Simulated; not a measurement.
The cost of calculations on Ge2S4

Ge2S4 has 6 atoms, and is taken here with a charge of −1 and with spin multiplicity 2. A run at the RPA@PBE/def2-TZVPD level (292 basis functions) took 22 s, on 4 threads of an Arm Neoverse V2, building on an earlier run. Every run below took under a minute.

Neighbour distances: Ge–Ge 2.94 Å, Ge–S 2.33 to 2.40 Å, S–S 2.12 Å. Single points, computed with an electronic-structure code. Settings: unrestricted; no search from other starts. Each run used 4 threads of an Arm Neoverse V2.

Method      Basis                       Energy (hartree)  Correlation energy (hartree)  Wall time  Notes
BLYP-D4     def2-TZVPD (292 functions)  −5747.22753       –                             14 s       started from an earlier run
PBE-D4      def2-TZVPD (292 functions)  −5745.80196       –                             12 s       started from an earlier run; also forces
r²SCAN-D4   def2-TZVPD (292 functions)  −5746.95644       –                             32 s       started from an earlier run
HF          STO-3G (72 functions)       −5676.23048       –                             1.0 s
PBE0-D4     def2-TZVPD (292 functions)  −5746.01316       –                             25 s       started from an earlier run
r²SCAN0-D4  def2-TZVPD (292 functions)  −5746.89097       –                             38 s       started from an earlier run
r²SCANh-D4  def2-TZVPD (292 functions)  −5746.92930       –                             39 s       started from an earlier run
MP2         def2-TZVPD (292 functions)  −5742.27533       −1.18051                      23 s       38 frozen orbitals; started from an earlier run
RPA@PBE     def2-TZVPD (292 functions)  −5742.82902       −1.84597                      22 s       38 frozen orbitals; started from an earlier run

No ratio to PBE-D4/def2-TZVPD is drawn for the higher levels, since the runs differ in settings. The highest filled level lies above zero in at least one run, where the extra charge is then held only by the finite basis.

The RPA@PBE/def2-TZVPD run was launched with:
    dft run in.yaml --threads 4 --pin off --events-out ev --progress --plain --max-ram 4787MiB

Times are wall-clock times, each measured once on a host shared with other jobs, which makes it rough. The times of the program are those of a development build of December 2026. Results belong to these settings; their convergence is not shown here.
